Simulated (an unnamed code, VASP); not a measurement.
# The cost of calculations on Ge4Si20

The system is an interface cell of composition Ge4Si20. A run at the HSE06+SOC level (24 atoms, 4×4×1 k mesh) needed 49 s in the unnamed code, on one NVIDIA GB200 GPU and 8 threads of an Arm Neoverse V2.

Cell: 24 atoms, edges of 4.013, 4.013 and 31.736 Å, angles of 90°. Single point with forces, populations and analysis of states, computed with the unnamed code. Settings: plane waves to 420 eV with PAW; a 4×4×1 k mesh; noncollinear spin. HSE06+SOC took 49 s on one NVIDIA GB200 GPU and 8 threads of an Arm Neoverse V2. Result: gap 0.30 eV, largest force 0.017 eV/Å.

The cell is the same as above. Single point with forces and stress, computed with VASP 6.6.1. Settings: plane waves to 410 eV with PAW (Ge_d, Si); a 6×6×1 k mesh; no spin polarisation; PBEsol with 1 MPI rank on an Intel Xeon Platinum 8375C (Ice Lake). Result: no gap, largest force 0.011 eV/Å.

The HSE06+SOC run was launched with `dft run in.yaml --threads 8 --pin off --max-ram 118750MiB --runs-dir r --events-out ev --progress --plain --backend cuda --devices 0, --max-vram 170GiB`.

Each time is the wall time of a single run on a shared host, where other jobs can slow it. Other jobs may have used the GPU too. The unnamed code was a development build of December 2026, and later builds may differ in speed. With spin, its times can include a search for a lower state. Gaps lie between the cell's highest filled and lowest empty level on the k mesh. The results hold for the settings shown, and need not be converged.
